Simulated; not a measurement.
# The cost of calculations on W36O2

The system is a slab of composition W36O2. A run at the r²SCAN level (38 atoms, 4×4×1 k mesh) finished in 42 s, on one NVIDIA H100 GPU and 2 threads of an AMD EPYC 7R13 (Zen 3). Every run below took under five minutes.

Cell: 38 atoms, edges of 9.480, 8.210 and 23.203 Å, angles of 90°, 90° and 54.7°. Single points with forces, computed with an electronic-structure code. Settings: a 4×4×1 k mesh; no spin polarisation. Each run used one NVIDIA H100 GPU and 2 threads of an AMD EPYC 7R13 (Zen 3).
- PBE (plane waves to 420 eV with PAW): 1.7 min; no gap, largest force 0.708 eV/Å
- revPBE-D3(BJ) (plane waves to 420 eV with PAW): 37 s; no gap, largest force 0.566 eV/Å
- r²SCAN (plane waves to 500 eV with PAW): 42 s; no gap, largest force 0.764 eV/Å

No ratio to PBE is drawn for r²SCAN, since the runs differ in settings. The forces show that the atoms are well away from equilibrium. A busy host probably lengthened the runs of revPBE-D3(BJ) and r²SCAN.

Each time is the wall time of a single run on a shared host, where other jobs can slow it. Other jobs may have used the GPU too. The program was a development build of December 2026, and later builds may differ in speed. Results belong to these settings; their convergence is not shown here.
